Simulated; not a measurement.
# The cost of calculations on GaSbHO

GaSbHO (SMILES [O-][Ga+][SbH-]) has 4 atoms, and is taken here with a charge of −1 and with spin multiplicity 1. A run at the CCSD(T)/def2-SVPD level (101 basis functions) took 48 s, on 1 thread of an AMD EPYC (Zen 3). Every run below took under a minute.

Neighbour distances: Ga–Sb 2.50 Å, Ga–O 1.69 Å, Sb–H 1.73 Å. Single points, computed with an electronic-structure code. Settings: core potential. Each one ran with 1 thread of an AMD EPYC (Zen 3).

| Method | Basis | Energy (hartree) | Correlation energy (hartree) | HOMO–LUMO gap (eV) | Wall time | Notes |
| --- | --- | --- | --- | --- | --- | --- |
| PBE0 | def2-TZVPD (159 functions) | −2240.71460 | – | 3.83 | 15 s | also forces |
| MP2 | def2-TZVPPD (167 functions) | −2238.86486 | −0.84104 | – | 16 s | 14 frozen orbitals |
| CCSD(T) | def2-SVPD (101 functions) | −2238.25578 | −0.57910 | – | 48 s | 14 frozen orbitals |

No ratio to PBE0/def2-TZVPD is drawn for MP2/def2-TZVPPD or CCSD(T)/def2-SVPD, since the runs differ in settings.

Another geometry was used too. Neighbour distances: Ga–Sb 2.54 Å, Ga–O 1.64 Å, Sb–H 1.69 Å. Single point, run with an electronic-structure code. Settings: def2-SVPD (101 functions); no search from other starts; core potential. r²SCAN-D4 took 6.6 s on 1 thread of an AMD EPYC (Zen 3). Result: energy −2240.73798 hartree, HOMO–LUMO gap 1.54 eV.

The CCSD(T)/def2-SVPD run was launched with `dft run input.yaml --threads 1 --pin off --max-ram 2610MiB --events-out events.jsonl --progress --plain --runs-dir runs`.

Each time is the wall time of a single run on a host shared with other jobs, which makes it rough. The times of the program are those of a development build of December 2026. Unless noted, its times include a search for a lower state from other starts. The results hold for the settings shown, and need not be converged.
